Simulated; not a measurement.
# How long does HSE06 take for InSi53O108?

The system is a supercell of composition InSi53O108 with a charge of −1 per cell. A run at the HSE06 level (162 atoms, 1×1×1 shifted k mesh) finished in 2.1 min, on one NVIDIA GB300 GPU and 8 threads of an Arm Neoverse V2. Every run below took under five minutes.

Cell: 162 atoms, edges of 14.852, 14.852 and 10.886 Å, angles of 90°, 90° and 120°, 12.84 Å³ per atom. Single point with forces, populations and analysis of states, run with an electronic-structure code. Settings: plane waves to 420 eV with PAW; a 1×1×1 shifted k mesh; no spin polarisation; symmetry off. HSE06 took 2.1 min on one NVIDIA GB300 GPU and 8 threads of an Arm Neoverse V2. Result: gap 7.27 eV, largest force 0.480 eV/Å.

Starting cell: 162 atoms, edges of 14.852, 14.852 and 10.886 Å, angles of 90°, 90° and 120°, 12.84 Å³ per atom. Its atoms' positions may differ from those above. Relaxation of the atoms, run with an electronic-structure code. Further output: populations. Settings: plane waves to 420 eV with PAW; a 1×1×1 shifted k mesh; no spin polarisation; symmetry off. PBEsol took 26 s on one NVIDIA GB300 GPU and 8 threads of an Arm Neoverse V2. Result: gap 5.34 eV.

The HSE06 run was launched with `dft run in.yaml --threads 8 --pin off --max-ram 118750MiB --runs-dir r --events-out ev --progress --plain --backend cuda --devices 0,`.

Times are wall-clock times, each measured once on a host shared with other jobs, which makes it rough. Other jobs may have used the GPU too. The times of the program are those of a development build of December 2026. Gaps lie between the cell's highest filled and lowest empty level on the k mesh. Results belong to these settings; their convergence is not shown here.
